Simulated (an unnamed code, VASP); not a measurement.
# How long does HSE06 take for WS?

The system is a crystal of composition WS. A run at the HSE06 level (2 atoms, 6×6×6 k mesh) took 49 min in VASP, with 4 MPI ranks on an Intel Xeon Platinum 8375C (Ice Lake).

Cell: 2 atoms, space group F-43m, edges of 3.733 Å, angles of 60°, 18.40 Å³ per atom. Single points with populations, computed with VASP 6.6.1. Settings: spin-polarised.

| Method | Basis | k mesh | Gap (eV) | Pressure (GPa) | Net moment (μB) | Wall time | Hardware | Notes |
| --- | --- | --- | --- | --- | --- | --- | --- | --- |
| PBEsol | PAW (S, W_sv), 520 eV | 14×14×14 | none | 0.4 | 0.00 | 74 s | 1 MPI rank, Intel Xeon 6975P-C (Granite Rapids) |  |
| r²SCAN | PAW (S, W_sv), 520 eV | 14×14×14 | none | 2.6 | 0.00 | 4.6 min | 1 MPI rank, Intel Xeon 6975P-C (Granite Rapids) | also fields on a grid |
| HSE06 | PAW (S, W_sv), 400 eV | 6×6×6 | none | 5.3 | 1.40 | 49 min | 4 MPI ranks, Intel Xeon Platinum 8375C (Ice Lake) |  |

No ratio to PBEsol is drawn for r²SCAN or HSE06, since the runs differ in hardware or settings. The times of r²SCAN and HSE06 include a first step with PBE, which took 68 s and 5.4 s.

Starting cell: 2 atoms, space group F-43m, edges of 3.586 Å, angles of 60°, 16.30 Å³ per atom. Relaxations of cell and atoms, run with the unnamed code. Settings: a 6×6×6 k mesh.

| Method | Basis | Relaxed volume (Å³/atom) | Gap (eV) | Net moment (μB) | Notes |
| --- | --- | --- | --- | --- | --- |
| PBE | PAW, 420 eV | 18.94 | none | – | no spin polarisation |
| r²SCAN+U | PAW, 500 eV | 20.34 | none | 1.51 | U = 6.2 eV on W; spin-polarised; also populations |

Each step of the HSE06 run was launched with `mpirun -np 4 vasp_std > vasp.out`.

Each time is the wall time of a single run on a shared host, where other jobs can slow it. The unnamed code was a development build of December 2026. Some runs may not have reached the lowest state. Results belong to these settings; their convergence is not shown here.
